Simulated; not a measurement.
# What PBE and CCSD(T) cost for C2H7AsSi

C2H7AsSi has 11 atoms, and is taken here as neutral and with spin multiplicity 1. A run at the CCSD(T)/def2-TZVPP level (250 basis functions) took 3.2 min, on 4 threads of an Arm Neoverse V1. Every run below took under five minutes.

Neighbour distances include: Si–As 2.73 Å, C–As 2.01 Å, Si–C 1.87 Å, As–H 1.53 Å. Single points, computed with an electronic-structure code. Hardware for each run: 4 threads of an Arm Neoverse V1.

| Method | Basis | Energy (hartree) | Correlation energy (hartree) | HOMO–LUMO gap (eV) | Dipole (D) | Wall time | Notes |
| --- | --- | --- | --- | --- | --- | --- | --- |
| PBE-D4 | def2-TZVPP (250 functions) | −2605.22928 | – | 4.51 | 0.28 | 3.1 s | also forces |
| r²SCAN-D4 | def2-TZVPP (250 functions) | −2605.73949 | – | 4.98 | 0.32 | 6.5 s | also forces |
| PBE0-D4 | def2-TZVPP (250 functions) | −2605.33858 | – | 6.34 | – | 3.8 s |  |
| ωB97M-V | def2-TZVPP (250 functions) | −2605.62447 | – | 10.08 | 0.29 | 15 s | also forces |
| ωB97X-V | def2-TZVPP (250 functions) | −2605.54986 | – | 10.47 | – | 10 s |  |
| B2PLYP | def2-TZVPP (250 functions) | −2605.24902 | – | – | – | 7.0 s | 16 frozen orbitals |
| MP2 | def2-QZVPP (483 functions) | −2604.08360 | −1.05537 | – | – | 30 s | 16 frozen orbitals |
| CCSD(T) | def2-TZVPP (250 functions) | −2603.78672 | −0.81615 | – | – | 3.2 min | 16 frozen orbitals |

On like hardware and at like settings, r²SCAN-D4/def2-TZVPP took about 2.1 times as long as PBE-D4/def2-TZVPP, and ωB97M-V/def2-TZVPP about 4.7 times. No ratio to PBE-D4/def2-TZVPP is drawn for the other higher levels, since the runs differ in settings.

The CCSD(T)/def2-TZVPP run was launched with `dft run in.yaml --threads 4 --pin off --events-out ev --progress --plain --max-ram 10444MiB`.

Each time is the wall time of a single run on a host shared with other jobs, which makes it rough. The program was a development build of December 2026, and later builds may differ in speed. Unless noted, its times include a search for a lower state from other starts. Results belong to these settings; their convergence is not shown here.
